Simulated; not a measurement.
# The cost of calculations on C4H8BN

C4H8BN (SMILES BC(C)N=C=C) has 14 atoms, and is taken here as neutral and with spin multiplicity 1. A run at the CCSD(T)/def2-TZVPP level (298 basis functions) took 14 min, on 4 threads of an Arm Neoverse V2.

Neighbour distances include: C–N 1.21 to 1.46 Å, C–C 1.31 to 1.54 Å, B–C 1.56 Å, C–H 1.08 to 1.10 Å. Single points, computed with an electronic-structure code. Each run used 4 threads of an Arm Neoverse V2.

| Method | Basis | Energy (hartree) | Correlation energy (hartree) | HOMO–LUMO gap (eV) | Dipole (D) | Wall time | Notes |
| --- | --- | --- | --- | --- | --- | --- | --- |
| PBE-D4 | def2-TZVPP (298 functions) | −236.53186 | – | 2.77 | 1.44 | 3.0 s | also forces |
| r²SCAN-D4 | def2-TZVPP (298 functions) | −236.70235 | – | 3.39 | 1.46 | 5.5 s | also forces |
| PBE0-D4 | def2-TZVPP (298 functions) | −236.55785 | – | 4.98 | – | 3.3 s |  |
| ωB97M-V | def2-TZVPP (298 functions) | −236.73230 | – | 9.09 | 1.44 | 13 s | also forces |
| ωB97X-V | def2-TZVPP (298 functions) | −236.77651 | – | 9.46 | – | 8.5 s |  |
| B2PLYP | def2-TZVPP (298 functions) | −236.63170 | – | – | – | 7.0 s | 6 frozen orbitals |
| MP2 | def2-QZVPP (582 functions) | −236.29781 | −1.01386 | – | – | 29 s | 6 frozen orbitals |
| CCSD(T) | def2-TZVPP (298 functions) | −236.31823 | −1.04490 | – | – | 14 min | 6 frozen orbitals |

On like hardware and at like settings, r²SCAN-D4/def2-TZVPP took about 1.9 times as long as PBE-D4/def2-TZVPP, and ωB97M-V/def2-TZVPP about 4.4 times. No ratio to PBE-D4/def2-TZVPP is drawn for the other higher levels, since the runs differ in settings.

The CCSD(T)/def2-TZVPP run was launched with `dft run in.yaml --threads 4 --pin off --events-out ev --progress --plain --max-ram 10444MiB`.

Each time is the wall time of a single run on a host shared with other jobs, which makes it rough. The times of the program are those of a development build of December 2026. Unless noted, its times include a search for a lower state from other starts. The results hold for the settings shown, and need not be converged.
